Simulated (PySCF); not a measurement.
# How long does PBE0 take for C5H3N3?

C5H3N3 (SMILES N#CCC(C#N)C#N) has 11 atoms, and is taken here as neutral and with spin multiplicity 1. An NMR calculation at the PBE0/pcSseg-1 level (151 basis functions) finished in 23 s in PySCF, on 1 thread of an Intel Xeon Platinum 8259CL (Cascade Lake). Every run below took under a minute.

Neighbour distances: C–N 1.14 Å, C–C 1.44 to 1.55 Å, C–H 1.09 to 1.10 Å. NMR calculations, run with PySCF 2.14.0 (with in-house routines). Settings: density fitting. Each one ran with 1 thread of an Intel Xeon Platinum 8259CL (Cascade Lake).
- LC-ωPBE (MINI, 43 functions): 9.1 s; mean C shielding 170.0 ppm, mean H shielding 26.68 ppm, HOMO–LUMO gap 15.18 eV
- PBE0 (pcSseg-1, 151 functions; also field gradients): 23 s; mean C shielding 108.0 ppm, mean H shielding 28.62 ppm, HOMO–LUMO gap 9.32 eV

No cost ratio is given, since the runs differ in settings.

Each time is the wall time of a single run on a shared host, where other jobs can slow it. The results hold for the settings shown, and need not be converged.
